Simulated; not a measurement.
# C12H26Se at 8 levels of theory: results, times and hardware

C12H26Se (SMILES CCCCCCCCCCCC[SeH]) has 39 atoms, and is taken here as neutral and with spin multiplicity 1. A run at the CCSD(T)/def2-SVP level (330 basis functions) took 27 s, on one NVIDIA H100 GPU and 2 threads of an AMD EPYC 7R13 (Zen 3), building on an earlier run. Every run below took under a minute.

Neighbour distances: C–Se 1.98 Å, C–C 1.53 to 1.54 Å, Se–H 1.49 Å, C–H 1.11 Å. Single points, run with an electronic-structure code. Settings: no search from other starts; started from an earlier run. Each run used one NVIDIA H100 GPU and 2 threads of an AMD EPYC 7R13 (Zen 3).

| Method | Basis | Energy (hartree) | Correlation energy (hartree) | HOMO–LUMO gap (eV) | Dipole (D) | Wall time | Notes |
| --- | --- | --- | --- | --- | --- | --- | --- |
| PBE-D4 | def2-SVP (330 functions) | −2872.85697 | – | 4.55 | – | 2.0 s |  |
| r²SCAN-D4 | def2-TZVP (576 functions) | −2874.35633 | – | 4.98 | 1.90 | 5.5 s | density fitting; also forces |
| HSE06-D4 | def2-TZVP (576 functions) | −2873.78976 | – | 5.71 | – | 3.8 s | density fitting |
| PBE0-D4 | def2-SVP (330 functions) | −2873.03641 | – | 6.69 | – | 2.0 s |  |
| MP2 | def2-TZVP (576 functions) | −2871.87258 | −2.31018 | – | – | 3.7 s | 21 frozen orbitals |
| RPA@PBE | def2-TZVP (576 functions) | −2873.26081 | −3.82795 | – | – | 6.0 s | 21 frozen orbitals |
| CCSD(T) | def2-SVP (330 functions) | −2870.97421 | −2.20042 | – | – | 27 s | 21 frozen orbitals |

No ratio to PBE-D4/def2-SVP is drawn for the higher levels, because of different settings or a start from an earlier run.

Another geometry was used too. Neighbour distances: Se–H 1.86 Å. No bond of normal length joins its 38 pieces, which come within 1.39 Å. The geometry need not be a minimum. Single point, run with an electronic-structure code. Settings: cc-pVDZ (325 functions); no search from other starts. PBE0-DH (21 frozen orbitals) took 4.3 s on one NVIDIA H100 GPU and 2 threads of an AMD EPYC 7R13 (Zen 3). Result: energy −2872.05243 hartree.

The CCSD(T)/def2-SVP run was launched with `dft run in.yaml --threads 2 --pin off --events-out ev --progress --plain --max-ram 22528MiB --backend cuda --devices 0, --max-vram 18GiB`.

Each time is the wall time of a single run on a shared host, where other jobs can slow it. Other jobs may have used the GPU too. The times of the program are those of a development build of December 2026. The results hold for the settings shown, and need not be converged.
